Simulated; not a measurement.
# What PBE and CCSD(T) cost for CH8O2Si2

CH8O2Si2 (SMILES C[SiH2]O[SiH2]O) has 13 atoms, and is taken here as neutral and with spin multiplicity 1. A run at the CCSD(T)/def2-TZVPP level (289 basis functions) finished in 79 s, on 4 threads of an AMD EPYC 9R45 (Zen 5). Every run below took under five minutes.

Neighbour distances include: Si–O 1.63 to 1.64 Å, Si–C 1.86 Å, Si–H 1.48 to 1.49 Å, O–H 0.96 Å. Single points, run with an electronic-structure code. Each one ran with 4 threads of an AMD EPYC 9R45 (Zen 5).

| Method | Basis | Energy (hartree) | Correlation energy (hartree) | HOMO–LUMO gap (eV) | Dipole (D) | Wall time | Notes |
| --- | --- | --- | --- | --- | --- | --- | --- |
| PBE-D4 | def2-TZVPP (289 functions) | −772.08334 | – | 6.64 | 0.77 | 1.4 s | also forces |
| r²SCAN-D4 | def2-TZVPP (289 functions) | −772.45920 | – | 7.50 | 0.77 | 2.2 s | also forces |
| PBE0-D4 | def2-TZVPP (289 functions) | −772.15508 | – | 8.91 | – | 1.6 s |  |
| ωB97M-V | def2-TZVPP (289 functions) | −772.49099 | – | 12.71 | 0.76 | 5.5 s | also forces |
| ωB97X-V | def2-TZVPP (289 functions) | −772.45660 | – | 13.26 | – | 3.7 s |  |
| B2PLYP | def2-TZVPP (289 functions) | −772.23412 | – | – | – | 2.8 s | 13 frozen orbitals |
| MP2 | def2-QZVPP (551 functions) | −771.39262 | −0.96982 | – | – | 13 s | 13 frozen orbitals |
| CCSD(T) | def2-TZVPP (289 functions) | −771.37496 | −0.98094 | – | – | 79 s | 13 frozen orbitals |

On like hardware and at like settings, r²SCAN-D4/def2-TZVPP took about 1.7 times as long as PBE-D4/def2-TZVPP, and ωB97M-V/def2-TZVPP about 4.1 times. No ratio to PBE-D4/def2-TZVPP is drawn for the other higher levels, since the runs differ in settings.

The CCSD(T)/def2-TZVPP run was launched with `dft run in.yaml --threads 4 --pin off --events-out ev --progress --plain --max-ram 10444MiB`.

Each time is the wall time of a single run on a host shared with other jobs, which makes it rough. The times of the program are those of a development build of December 2026. Unless noted, its times include a search for a lower state from other starts. The results hold for the settings shown, and need not be converged.
